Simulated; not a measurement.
# ZrS: results and run times by method

The system is a crystal of composition ZrS. A relaxation of cell and atoms at the r²SCAN level (4 atoms, 14×14×8 k mesh) finished in 4.5 min, on 1 thread of an Arm Neoverse V2. Every run below took under five minutes.

Starting cell: 4 atoms, space group P4/nmm, edges of 3.588, 3.588 and 5.599 Å, angles of 90°, 18.02 Å³ per atom. Relaxations of cell and atoms, run with an electronic-structure code. Settings: a 14×14×8 k mesh; no spin polarisation.
- PBE (plane waves to 420 eV with PAW): 80 s on 1 thread of an Intel Xeon Platinum 8488C (Sapphire Rapids); relaxed volume 17.98 Å³/atom, no gap
- r²SCAN (plane waves to 500 eV with PAW): 4.5 min on 1 thread of an Arm Neoverse V2; relaxed volume 18.00 Å³/atom, no gap

No cost ratio is given, since the runs differ in hardware and settings.

The r²SCAN run was launched with `dft run input.yaml --threads 1 --pin off --max-ram 2560MiB --backend cpu --events-out ev --progress --plain --runs-dir out`.

Times are wall-clock times, each measured once on a shared host, where other jobs can slow it. The times of the program are those of a development build of December 2026. The results hold for the settings shown, and need not be converged.
